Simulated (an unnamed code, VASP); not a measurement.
# How long does r²SCAN take for SrCaF4?

The system is a crystal of composition SrCaF4. A relaxation of cell and atoms at the r²SCAN+rVV10 level (6 atoms, 4×4×6 k mesh) needed 46 min in VASP, with 1 MPI rank on an AMD EPYC (Zen 5).

Starting cell: 6 atoms, space group Cmmm, edges of 5.326, 5.326 and 3.678 Å, angles of 90°, 90° and 90.4°, 17.39 Å³ per atom. Relaxation of cell and atoms, computed with VASP 6.6.1. Settings: plane waves to 660 eV with PAW (Ca_sv, F, Sr_sv); a 4×4×6 k mesh; no spin polarisation. r²SCAN+rVV10 took 46 min with 1 MPI rank on an AMD EPYC (Zen 5). Result: relaxed volume 17.47 Å³/atom, gap 7.12 eV.

The time of r²SCAN+rVV10 includes a first relaxation with PBE, which took 7.2 min.

Starting cell: 6 atoms, space group P1, edges of 5.403, 5.265 and 3.713 Å, angles of 89.3°, 90.3° and 90.5°, 17.60 Å³ per atom. Relaxation of cell and atoms, computed with the unnamed code. Settings: plane waves to 420 eV with PAW; a 4×4×6 k mesh; no spin polarisation; PBEsol. Result: relaxed volume 17.37 Å³/atom, gap 6.55 eV.

Each step of the r²SCAN+rVV10 run was launched with `mpirun -np 1 vasp_std > vasp.out`.

Each time is the wall time of a single run on a host shared with other jobs, which makes it rough. Gaps are read on the k mesh, which can miss the band edges. The results hold for the settings shown, and need not be converged.
